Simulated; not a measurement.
# The cost of calculations on BaO

The system is a periodic cell of composition BaO. A run at the r²SCAN level (64 atoms, 1×1×1 shifted k mesh) took 3.7 min, on 7 threads of an Arm Neoverse V2. Every run below took under five minutes.

Cell: 64 atoms, space group P1, edges of 10.772 Å, angles of 90°, 19.53 Å³ per atom. Single points with forces, populations and analysis of states, computed with an electronic-structure code. Settings: a 1×1×1 shifted k mesh; no spin polarisation; symmetry off. Each one ran with 7 threads of an Arm Neoverse V2.

| Method | Basis | Gap (eV) | Largest force (eV/Å) | Wall time |
| --- | --- | --- | --- | --- |
| PBE | PAW, 420 eV | 1.75 | 5.602 | 2.1 min |
| r²SCAN | PAW, 500 eV | 2.03 | 5.750 | 3.7 min |

No cost ratio is given, since the runs differ in settings. The forces show that the atoms are well away from equilibrium. A busy host probably lengthened the runs of PBE and r²SCAN.

The r²SCAN run was launched with `dft run in.yaml --threads 7 --pin off --max-ram 26600MiB --runs-dir r --events-out ev --progress --plain`.

Each time is the wall time of a single run on a host shared with other jobs, which makes it rough. The times of the program are those of a development build of December 2026. Gaps are read on the k mesh, which can miss the band edges. The results hold for the settings shown, and need not be converged.
